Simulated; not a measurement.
# C5H9NS2: results and run times by method

C5H9NS2 (SMILES CC(CS)C(S)C#N) has 17 atoms, and is taken here as neutral and with spin multiplicity 1. A run at the CCSD(T)/def2-SVP level (165 basis functions) finished in 55 s, on 4 threads of an Arm Neoverse V2. Every run below took under a minute.

Neighbour distances include: C–S 1.82 to 1.83 Å, C–N 1.16 Å, C–C 1.46 to 1.55 Å, S–H 1.35 Å. Single points, computed with an electronic-structure code. Each one ran with 4 threads of an Arm Neoverse V2.
- MP2 (def2-TZVPP, 396 functions; 16 frozen orbitals): 15 s; energy −1045.57730 hartree, correlation energy −1.39338 hartree
- CCSD(T) (def2-SVP, 165 functions; 16 frozen orbitals): 55 s; energy −1044.87273 hartree, correlation energy −1.24101 hartree

No ratio is drawn from the two times, since the runs differ in settings.

Another geometry was used too. Neighbour distances include: C–S 1.82 to 1.86 Å, C–N 1.14 Å, C–C 1.44 to 1.54 Å, S–H 1.33 Å. Single point, computed with an electronic-structure code. Settings: def2-SVP (165 functions); no search from other starts. r²SCAN-D4 took 2.5 s on 4 threads of an Arm Neoverse V2. Result: energy −1046.42407 hartree.

The CCSD(T)/def2-SVP run was launched with `dft run input.yaml --threads 4 --pin off --max-ram 7830MiB --events-out events.jsonl --progress --plain --runs-dir runs`.

Times are wall-clock times, each measured once on a shared host, where other jobs can slow it. The times of the program are those of a development build of December 2026. Unless noted, its times include a search for a lower state from other starts. The results hold for the settings shown, and need not be converged.
